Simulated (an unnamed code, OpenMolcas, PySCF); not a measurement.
How long does CCSDT(Q) take for NF3?

NF3 has 4 atoms, and is taken here as neutral and with spin multiplicity 3, which need not be its ground state. A run at the CCSDT(Q)/cc-pVDZ level (56 basis functions) finished in 31 s in the unnamed code, on one NVIDIA H100 GPU and 2 threads of an AMD EPYC 7R13 (Zen 3).

Neighbour distances: N–F 1.36 Å. Single points, run with the unnamed code. Settings: cc-pVDZ (56 functions); unrestricted.

Method    Energy (hartree)  Correlation energy (hartree)  Dipole (D)  Wall time  Hardware                                            Notes
PBE       −353.52606        –                             –           14 s       1 thread, AMD EPYC 7R13 (Zen 3)
r²SCAN    −353.70528        –                             0.58        26 s       1 thread, AMD EPYC 7R13 (Zen 3)                     also forces
HF        −352.30026        –                             –           3.5 s      1 thread, AMD EPYC 7R13 (Zen 3)
B3LYP     −353.83739        –                             –           21 s       1 thread, AMD EPYC 7R13 (Zen 3)
BHLYP     −353.68249        –                             –           8.0 s      1 thread, AMD EPYC 7R13 (Zen 3)
PBE0      −353.50246        –                             0.65        22 s       1 thread, AMD EPYC 7R13 (Zen 3)                     also forces
B2PLYP    −353.56776        –                             –           11 s       1 thread, AMD EPYC 7R13 (Zen 3)                     4 frozen orbitals
RPA@PBE   −353.32010        −1.08606                      –           26 s       1 thread, AMD EPYC 7R13 (Zen 3)                     4 frozen orbitals
CCSDT(Q)  −353.04964        −0.74937                      –           31 s       1 × NVIDIA H100 + 2 threads, AMD EPYC 7R13 (Zen 3)  4 frozen orbitals

No ratio to PBE is drawn for the higher levels, because of different hardware or settings or searches for a lower state.

Neighbour distances: N–F 1.36 Å. Single points, run with PySCF 2.14.0. Settings: STO-6G (20 functions); unrestricted. Hardware for each run: 1 thread of an Arm Neoverse V2.

Method   Energy (hartree)  Correlation energy (hartree)  Dipole (D)  Notes
PBE      −351.81739        –                             0.38
r²SCAN   −352.07219        –                             0.27
PBE0     −351.84896        –                             0.22
B2PLYP   −351.72010        –                             –           4 frozen orbitals
MP2      −350.84216        −0.08040                      –           4 frozen orbitals
CCSD(T)  −350.88871        −0.12696                      –           4 frozen orbitals

MP2 gives 63 % of the correlation energy of CCSD(T).

The geometry is the same as just above. Single points, run with OpenMolcas 26.06. Settings: STO-3G (20 functions); unrestricted. Each one ran with 1 thread of an Arm Neoverse V1.

Method  Energy (hartree)  Dipole (D)
PBE     −348.48684        0.41
r²SCAN  −348.73207        0.30
HF      −347.45656        0.93
B3LYP   −348.78261        0.28

The CCSDT(Q)/cc-pVDZ run was launched with:
    dft run in.yaml --threads 2 --pin off --events-out ev --progress --plain --max-ram 24576MiB --backend cuda --devices 0, --max-vram 18GiB

Times are wall-clock times, each measured once on a host shared with other jobs, which makes it rough. Other jobs may have used the GPU too. The times of the unnamed code are those of a development build of December 2026. Unless noted, its times include a search for a lower state from other starts. The results hold for the settings shown, and need not be converged.
